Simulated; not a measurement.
Al2H2ClF at 6 levels of theory: results, times and hardware

Al2H2ClF (SMILES [F][AlH][AlH][Cl]) has 6 atoms, and is taken here as neutral and with spin multiplicity 1. A run at the CCSD(T)/def2-TZVPP level (185 basis functions) finished in 28 s, on 2 threads of an Arm Neoverse V2.

Neighbour distances: Al–Cl 2.11 Å, Al–Al 2.58 Å, Al–F 1.66 Å, Al–H 1.58 to 1.59 Å. Single points, run with an electronic-structure code. Settings: def2-TZVPP (185 functions). Each run used 2 threads of an Arm Neoverse V2.

Method     Energy (hartree)  Correlation energy (hartree)  HOMO–LUMO gap (eV)  Wall time  Notes
PBE-D4     −1045.74846       –                             –                   1.6 s
r²SCAN-D4  −1046.17983       –                             –                   3.5 s
B3LYP-D4   −1046.37738       –                             –                   2.1 s
PBE0-D4    −1045.83206       –                             5.06                2.4 s
ωB97M-V    −1046.22243       –                             –                   7.5 s
CCSD(T)    −1044.79616       −0.64343                      –                   28 s       16 frozen orbitals

At the same numerical settings on the same kind of machine, r²SCAN-D4 took about 2.1 times as long as PBE-D4, ωB97M-V about 4.6 times and CCSD(T) about 17 times.

The CCSD(T) run was launched with:
    dft run in.yaml --threads 2 --pin off --events-out ev --progress --plain --max-ram 4352MiB

Times are wall-clock times, each measured once on a shared host, where other jobs can slow it. The times of the program are those of a development build of December 2026. Unless noted, its times include a search for a lower state from other starts. Results belong to these settings; their convergence is not shown here.
